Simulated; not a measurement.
# Timings for Ge2H6OF2: B3LYP and PBE0

Ge2H6OF2 has 11 atoms, and is taken here as neutral and with spin multiplicity 1. A geometry optimisation at the PBE0/def2-SVP level (136 basis functions) needed 75 s, on 4 threads of an Arm Neoverse V2. Every run below took under five minutes.

Neighbour distances at the start: Ge–Ge 2.42 Å, Ge–F 1.73 to 1.74 Å, Ge–H 1.53 to 1.55 Å, O–H 0.97 to 0.98 Å. No bond of normal length joins Ge2H4F2 and H2O, which come within 1.87 Å. Geometry optimisation, run with an electronic-structure code. Settings: def2-SVP (136 functions). PBE0 took 75 s on 4 threads of an Arm Neoverse V2. Result: energy −4431.06610 hartree, dipole 3.39 D.

Neighbour distances at the start: Ge–Ge 2.41 Å, Ge–F 1.74 to 1.75 Å, Ge–H 1.54 to 1.55 Å, O–H 0.97 to 0.98 Å. No bond of normal length joins Ge2H4F2 and H2O, which come within 2.05 Å. Geometry optimisation, computed with an electronic-structure code. Settings: def2-SVP (136 functions). B3LYP took 48 s on 4 threads of an Arm Neoverse V1. Result: energy −4431.95481 hartree, dipole 3.20 D.

The PBE0 run was launched with `dft run input.yaml --threads 4 --pin off --max-ram 5120MiB --backend cpu --events-out ev --progress --plain --runs-dir out`.

Times are wall-clock times, each measured once on a shared host, where other jobs can slow it. The program was a development build of December 2026, and later builds may differ in speed. Unless noted, its times include a search for a lower state from other starts. Results belong to these settings; their convergence is not shown here.
